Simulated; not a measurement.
# Timings for AlC215: PBEsol and HSE06

The system is a supercell of composition AlC215. A run at the HSE06 level (216 atoms, 1×1×1 shifted k mesh) took 3.5 min, on one NVIDIA GB300 GPU and 8 threads of an Arm Neoverse V2. Every run below took under five minutes.

Cell: 216 atoms, edges of 10.661 Å, angles of 90°, 5.61 Å³ per atom. Single point with forces, populations and analysis of states, computed with an electronic-structure code. Settings: plane waves to 420 eV with PAW; a 1×1×1 shifted k mesh; spin-polarised; symmetry off. HSE06 took 3.5 min on one NVIDIA GB300 GPU and 8 threads of an Arm Neoverse V2. Result: largest force 1.155 eV/Å.

At one k point in this cell, the results of HSE06 may be off. The forces show that the atoms are well away from equilibrium.

Starting cell: 216 atoms, edges of 10.661 Å, angles of 90°, 5.61 Å³ per atom. Its atoms' positions may differ from those above. Relaxation of the atoms, computed with an electronic-structure code. Further output: populations. Settings: plane waves to 420 eV with PAW; a 1×1×1 shifted k mesh; spin-polarised; symmetry off. PBEsol took 30 s on one NVIDIA GB300 GPU and 8 threads of an Arm Neoverse V2. Result: gap 0.02 eV, net moment 1.00 μB.

The HSE06 run was launched with `dft run in.yaml --threads 8 --pin off --max-ram 118750MiB --runs-dir r --events-out ev --progress --plain --backend cuda --devices 0,`.

Each time is the wall time of a single run on a host shared with other jobs, which makes it rough. Other jobs may have used the GPU too. The times of the program are those of a development build of December 2026. With spin, its times can include a search for a lower state. Gaps lie between the cell's highest filled and lowest empty level on the k mesh. The results hold for the settings shown, and need not be converged.
